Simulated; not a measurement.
# C3H9AlS at 11 levels of theory: results, times and hardware

C3H9AlS has 14 atoms, and is taken here as neutral and with spin multiplicity 1. A run at the CCSD(T)/def2-TZVPP level (303 basis functions) finished in 4.5 min, on 4 threads of an Intel Xeon Platinum 8488C (Sapphire Rapids). Every run below took under five minutes.

Neighbour distances include: Al–S 2.42 Å, C–S 1.81 to 1.85 Å, Al–C 1.96 Å, C–C 1.51 Å. Single points, computed with an electronic-structure code. Each run used 4 threads of an Intel Xeon Platinum 8488C (Sapphire Rapids).

| Method | Basis | Energy (hartree) | Correlation energy (hartree) | HOMO–LUMO gap (eV) | Dipole (D) | Wall time | Notes |
| --- | --- | --- | --- | --- | --- | --- | --- |
| BLYP-D4 | def2-TZVPP (303 functions) | −760.35890 | – | 4.64 | – | 1.6 s |  |
| revPBE-D4 | def2-TZVPP (303 functions) | −760.28491 | – | 4.72 | – | 1.6 s |  |
| B97M-V | def2-TZVPP (303 functions) | −760.26587 | – | 5.14 | – | 5.5 s |  |
| r²SCAN-D4 | def2-TZVPP (303 functions) | −760.28660 | – | 5.22 | 2.75 | 3.1 s | also forces |
| HSE06-D4 | def2-TZVPP (303 functions) | −759.99815 | – | 5.84 | – | 2.7 s |  |
| PBE0-D4 | def2-TZVPP (303 functions) | −760.02021 | – | 6.60 | – | 2.4 s |  |
| r²SCAN0-D4 | def2-TZVPP (303 functions) | −760.26933 | – | 6.95 | – | 3.5 s |  |
| B2PLYP | def2-TZVPP (303 functions) | −760.04873 | – | – | – | 4.4 s | 13 frozen orbitals |
| MP2 | def2-QZVPP (581 functions) | −759.21817 | −0.85059 | – | – | 21 s | 13 frozen orbitals |
| RPA@PBE | def2-TZVPP (303 functions) | −759.66623 | −1.38144 | – | – | 4.0 s | 13 frozen orbitals |
| CCSD(T) | def2-TZVPP (303 functions) | −759.23694 | −0.89342 | – | – | 4.5 min | 13 frozen orbitals |

On like hardware and at like settings, B2PLYP/def2-TZVPP took about 2.7 times as long as BLYP-D4/def2-TZVPP, RPA@PBE/def2-TZVPP about 2.5 times and CCSD(T)/def2-TZVPP about 170 times. No ratio to BLYP-D4/def2-TZVPP is drawn for r²SCAN-D4/def2-TZVPP or MP2/def2-QZVPP, since the runs differ in settings.

The CCSD(T)/def2-TZVPP run was launched with `dft run in.yaml --threads 4 --pin off --events-out ev --progress --plain --max-ram 10444MiB`.

Times are wall-clock times, each measured once on a host shared with other jobs, which makes it rough. The program was a development build of December 2026, and later builds may differ in speed. Unless noted, its times include a search for a lower state from other starts. Results belong to these settings; their convergence is not shown here.
